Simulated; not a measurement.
# What PBE and CCSDT(Q) cost for TiN2

TiN2 has 3 atoms, and is taken here as neutral and with spin multiplicity 7, which need not be its ground state. A run at the CCSDT(Q)/def2-TZVPP level (126 basis functions) finished in 3.6 min, on one NVIDIA H100 GPU and 2 threads of an AMD EPYC 7R13 (Zen 3). Every run below took under five minutes.

Neighbour distances: Ti–N 1.99 Å, N–N 1.12 Å. Single points, computed with an electronic-structure code.

| Method | Basis | Energy (hartree) | Correlation energy (hartree) | Wall time | Hardware | Notes |
| --- | --- | --- | --- | --- | --- | --- |
| PBE | def2-TZVPP (126 functions) | −958.34500 | – | 8.0 s | 1 × NVIDIA H100 + 2 threads, AMD EPYC 7R13 (Zen 3) | unrestricted |
| r²SCAN | def2-TZVPP (126 functions) | −958.59942 | – | 12 s | 1 × NVIDIA H100 + 2 threads, AMD EPYC 7R13 (Zen 3) | unrestricted |
| HF | def2-TZVPP (126 functions) | −957.14677 | – | 64 s | 1 thread, AMD EPYC 7R13 (Zen 3) | unrestricted |
| B3LYP | def2-TZVPP (126 functions) | −958.68744 | – | 5.5 s | 1 × NVIDIA H100 + 2 threads, AMD EPYC 7R13 (Zen 3) | unrestricted |
| PBE0 | def2-TZVPP (126 functions) | −958.35179 | – | 4.0 s | 1 × NVIDIA H100 + 2 threads, AMD EPYC 7R13 (Zen 3) | unrestricted |
| ωB97M-V | def2-TZVPP (126 functions) | −958.57099 | – | 33 s | 1 × NVIDIA H100 + 2 threads, AMD EPYC 7R13 (Zen 3) | unrestricted |
| B2PLYP | def2-TZVPP (126 functions) | −958.32210 | – | 23 s | 1 × NVIDIA H100 + 2 threads, AMD EPYC 7R13 (Zen 3) | 11 frozen orbitals; unrestricted |
| MP2 | STO-3G (28 functions) | −946.93812 | −0.08473 | 0.27 s | 1 thread, Arm Neoverse V2 | 11 frozen orbitals; restricted open-shell; no search from other starts |
| RPA@PBE | def2-TZVPP (126 functions) | −957.75976 | −0.75516 | 8.5 s | 1 × NVIDIA H100 + 2 threads, AMD EPYC 7R13 (Zen 3) | 11 frozen orbitals; unrestricted |
| CCSD(T) | def2-TZVPP (126 functions) | −957.53444 | −0.40517 | 99 s | 1 × NVIDIA H100 + 2 threads, AMD EPYC 7R13 (Zen 3) | 11 frozen orbitals; unrestricted |
| CCSDT(Q) | def2-TZVPP (126 functions) | −957.53968 | −0.41040 | 3.6 min | 1 × NVIDIA H100 + 2 threads, AMD EPYC 7R13 (Zen 3) | 11 frozen orbitals; unrestricted |

No ratio to PBE/def2-TZVPP is drawn for the higher levels, because of different hardware or settings or searches for a lower state. Some correlated runs don't start from the lowest Hartree–Fock determinant. CCSDT(Q)/def2-TZVPP lies 5.24 millihartree below CCSD(T)/def2-TZVPP. The T1 diagnostic reaches 0.064, so coupled cluster is less dependable here than usual.

The CCSDT(Q)/def2-TZVPP run was launched with `dft run in.yaml --threads 2 --pin off --events-out ev --progress --plain --max-ram 24576MiB --backend cuda --devices 0, --max-vram 18GiB`.

Each time is the wall time of a single run on a shared host, where other jobs can slow it. Other jobs may have used the GPU too. The times of the program are those of a development build of December 2026. Unless noted, its times include a search for a lower state from other starts. The results hold for the settings shown, and need not be converged.
